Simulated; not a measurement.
# Timings for Li2O: PBE, CCSD(T) and more

Li2O has 3 atoms, and is taken here with a charge of −1 and with spin multiplicity 2. A run at the CCSD(T)/def2-TZVPD level (74 basis functions) took 1.5 s, on 4 threads of an Arm Neoverse V2, building on an earlier run. Every run below took under ten seconds.

Neighbour distances: Li–O 1.62 Å. Single points, computed with an electronic-structure code. Settings: def2-TZVPD (74 functions); unrestricted. Hardware for each run: 4 threads of an Arm Neoverse V2.
- PBE-D4 (no search from other starts; started from an earlier run): 0.45 s; energy −90.21471 hartree
- r²SCAN-D4 (no search from other starts; started from an earlier run): 0.95 s; energy −90.28153 hartree
- PBE0-D4: 2.6 s; energy −90.20768 hartree
- CCSD(T) (1 frozen orbital; no search from other starts; started from an earlier run): 1.5 s; energy −90.16114 hartree, correlation energy −0.36797 hartree

No ratio to PBE-D4 is drawn for r²SCAN-D4, PBE0-D4 or CCSD(T), because of different settings or a start from an earlier run. The highest filled level lies above zero in at least one run, where the extra charge is then held only by the finite basis. The T1 diagnostic reaches 0.050, so coupled cluster is less dependable here than usual.

The CCSD(T) run was launched with `dft run in.yaml --threads 4 --pin off --events-out ev --progress --plain --max-ram 3916MiB`.

Times are wall-clock times, each measured once on a host shared with other jobs, which makes it rough. The program was a development build of December 2026, and later builds may differ in speed. Unless noted, its times include a search for a lower state from other starts. Results belong to these settings; their convergence is not shown here.
